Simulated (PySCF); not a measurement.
# C5H6BFO2S at 2 levels of theory: results, times and hardware

C5H6BFO2S (SMILES OB(O)c1ccc(CF)s1) has 16 atoms, and is taken here as neutral and with spin multiplicity 1. An NMR calculation at the PBE0/pcSseg-1 level (207 basis functions) needed 99 s in PySCF, on 1 thread of an Intel Xeon at 2.5 GHz. Every run below took under five minutes.

Neighbour distances include: C–S 1.72 Å, C–F 1.38 Å, B–O 1.36 Å, C–C 1.38 to 1.49 Å. NMR calculations, run with PySCF 2.14.0 (with in-house routines). Settings: pcSseg-1 (207 functions); density fitting. Each one ran with 1 thread of an Intel Xeon at 2.5 GHz.
- PBE0 (continuum solvent, benzene): 99 s; mean C shielding 53.1 ppm, mean H shielding 25.68 ppm, HOMO–LUMO gap 5.83 eV
- ωB97X-D: 2.2 min; mean C shielding 52.4 ppm, mean H shielding 26.12 ppm, HOMO–LUMO gap 9.28 eV

No ratio is drawn from the two times, since the runs differ in settings.

Times are wall-clock times, each measured once on a shared host, where other jobs can slow it. Results belong to these settings; their convergence is not shown here.
